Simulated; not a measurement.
# Timings for CH5F2Si2: HF and r²SCAN

CH5F2Si2 (SMILES C[Si](F)(F)[SiH2+]) has 10 atoms, and is taken here with a charge of +1 and with spin multiplicity 1. A run at the r²SCAN-D4/def2-SVP level (103 basis functions) took 2.2 s, on 2 threads of an Intel Xeon Platinum 8375C (Ice Lake). Every run below took under ten seconds.

Neighbour distances include: Si–Si 2.39 Å, Si–F 1.59 Å, Si–C 1.88 Å, Si–H 1.47 Å. Single points, computed with an electronic-structure code. Hardware for each run: 2 threads of an Intel Xeon Platinum 8375C (Ice Lake).

| Method | Basis | Energy (hartree) | HOMO–LUMO gap (eV) | Wall time | Notes |
| --- | --- | --- | --- | --- | --- |
| r²SCAN-D4 | def2-SVP (103 functions) | −819.04156 | 2.93 | 2.2 s | no search from other starts |
| HF | STO-3G (38 functions) | −807.44601 | – | 0.30 s |  |

No ratio is drawn from the two times, since the runs differ in settings.

The r²SCAN-D4/def2-SVP run was launched with `dft run input.yaml --threads 2 --pin off --max-ram 4350MiB --events-out events.jsonl --progress --plain --runs-dir runs`.

Times are wall-clock times, each measured once on a host shared with other jobs, which makes it rough. The times of the program are those of a development build of December 2026. Unless noted, its times include a search for a lower state from other starts. The results hold for the settings shown, and need not be converged.
